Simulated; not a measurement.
# How long does r²SCAN take for Ta2Ge?

The system is a crystal of composition Ta2Ge. A run at the r²SCAN level (12 atoms, 6×8×4 k mesh) needed 2.4 min, on 1 thread of an Intel Xeon at 2.7 GHz. Every run below took under ten minutes.

Starting cell: 12 atoms, space group Pnma, edges of 5.466, 4.449 and 8.409 Å, angles of 90°, 17.04 Å³ per atom. Relaxation of cell and atoms, run with an electronic-structure code. Further output: fields on a grid. Settings: plane waves to 420 eV with PAW; a 6×8×4 k mesh; no spin polarisation. PBE took 9.4 min on 1 thread of an Intel Xeon at 2.7 GHz. Result: relaxed volume 17.09 Å³/atom, no gap.

Another cell: 12 atoms, space group Pnma, edges of 5.475, 4.450 and 8.414 Å, angles of 90°, 17.09 Å³ per atom. Single point with forces and stress, run with an electronic-structure code. Settings: plane waves to 500 eV with PAW; a 6×8×4 k mesh; no spin polarisation. r²SCAN took 2.4 min on 1 thread of an Intel Xeon at 2.7 GHz. Result: no gap, pressure −3.3 GPa, largest force 0.064 eV/Å.

The r²SCAN run was launched with `dft run input.yaml --threads 1 --pin off --max-ram 2560MiB --backend cpu --events-out ev --progress --plain --runs-dir out`.

Each time is the wall time of a single run on a shared host, where other jobs can slow it. The program was a development build of December 2026, and later builds may differ in speed. The results hold for the settings shown, and need not be converged.
